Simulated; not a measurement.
# C5H12Be: results and run times by method

C5H12Be (SMILES [BeH][CH2]CCCC) has 18 atoms, and is taken here as neutral and with spin multiplicity 1. A run at the CCSD(T)/def2-SVP level (139 basis functions) took 47 s, on 2 threads of an Arm Neoverse V1. Every run below took under a minute.

Neighbour distances: C–C 1.52 to 1.54 Å, Be–C 1.69 Å, C–H 1.10 to 1.11 Å, Be–H 1.34 Å. Single points, run with an electronic-structure code. Hardware for each run: 2 threads of an Arm Neoverse V1.

| Method | Basis | Energy (hartree) | Correlation energy (hartree) | Wall time | Notes |
| --- | --- | --- | --- | --- | --- |
| MP2 | def2-TZVPP (342 functions) | −211.97984 | −0.96022 | 14 s | 5 frozen orbitals |
| CCSD(T) | def2-SVP (139 functions) | −211.65647 | −0.86389 | 47 s | 5 frozen orbitals |

No ratio is drawn from the two times, since the runs differ in settings.

Another geometry was used too. Neighbour distances: C–C 1.52 to 1.54 Å, Be–C 1.74 Å, C–H 1.09 to 1.10 Å, Be–H 1.29 Å. Single point, computed with an electronic-structure code. Settings: def2-SVP (139 functions); no search from other starts. r²SCAN-D4 took 3.6 s on 2 threads of an Arm Neoverse V1. Result: energy −212.17361 hartree.

The CCSD(T)/def2-SVP run was launched with `dft run input.yaml --threads 2 --pin off --max-ram 4350MiB --events-out events.jsonl --progress --plain --runs-dir runs`.

Each time is the wall time of a single run on a shared host, where other jobs can slow it. The times of the program are those of a development build of December 2026. Unless noted, its times include a search for a lower state from other starts. Results belong to these settings; their convergence is not shown here.
